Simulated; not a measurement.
What HF and r²SCAN cost for CH2B2BrLi

CH2B2BrLi has 7 atoms, and is taken here as neutral and with spin multiplicity 1. A run at the r²SCAN-D4/def2-SVP level (93 basis functions) took 1.7 s, on 1 thread of an Intel Xeon 6975P-C (Granite Rapids). Every run below took under ten seconds.

Neighbour distances include: B–Br 1.85 Å, B–C 1.36 to 1.48 Å, Li–C 1.95 Å, Li–B 2.28 Å. Single points, run with an electronic-structure code. Hardware for each run: 1 thread of an Intel Xeon 6975P-C (Granite Rapids).

Method     Basis                    Energy (hartree)  Wall time  Notes
r²SCAN-D4  def2-SVP (93 functions)  −2670.23281       1.7 s      no search from other starts
HF         STO-3G (40 functions)    −2639.29504       0.20 s

No cost ratio is given, since the runs differ in settings.

The r²SCAN-D4/def2-SVP run was launched with:
    dft run input.yaml --threads 1 --pin off --max-ram 2610MiB --events-out events.jsonl --progress --plain --runs-dir runs

Each time is the wall time of a single run on a shared host, where other jobs can slow it. The program was a development build of December 2026, and later builds may differ in speed. Unless noted, its times include a search for a lower state from other starts. Results belong to these settings; their convergence is not shown here.
